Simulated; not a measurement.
# NbAl14O24: results and run times by method

The system is a supercell of composition NbAl14O24 with a charge of −1 per cell. A run at the HSE06 level (39 atoms, 1×1×1 shifted k mesh) needed 13 s, on 8 threads of an Intel Xeon Platinum 8488C (Sapphire Rapids), building on an earlier run. Every run below took under a minute.

Cell: 39 atoms, edges of 5.181, 10.361 and 10.361 Å, angles of 55.3°, 8.98 Å³ per atom. Single points with forces, run with an electronic-structure code. Settings: a 1×1×1 shifted k mesh; no spin polarisation. Hardware for each run: 8 threads of an Intel Xeon Platinum 8488C (Sapphire Rapids).
- PBE (plane waves to 550 eV with PAW (an earlier set)): 1.8 s; gap 3.08 eV, largest force 0.008 eV/Å
- r²SCAN (plane waves to 500 eV with PAW (an earlier set)): 2.8 s; gap 3.46 eV, largest force 0.281 eV/Å
- HSE06 (plane waves to 420 eV with PAW (an earlier set); started from an earlier run; also populations and analysis of states): 13 s; gap 4.71 eV, largest force 0.571 eV/Å

No ratio to PBE is drawn for r²SCAN or HSE06, since the runs differ in settings.

The HSE06 run was launched with `dft run input.yaml --threads 8 --pin off --max-ram 18841MiB --backend cpu --events-out ev --progress --plain --runs-dir out`.

Each time is the wall time of a single run on a host shared with other jobs, which makes it rough. The times of the program are those of a development build of December 2026. Gaps lie between the cell's highest filled and lowest empty level on the k mesh. The 1×1×1 mesh is coarse, and a denser one would cost more. The results hold for the settings shown, and need not be converged.
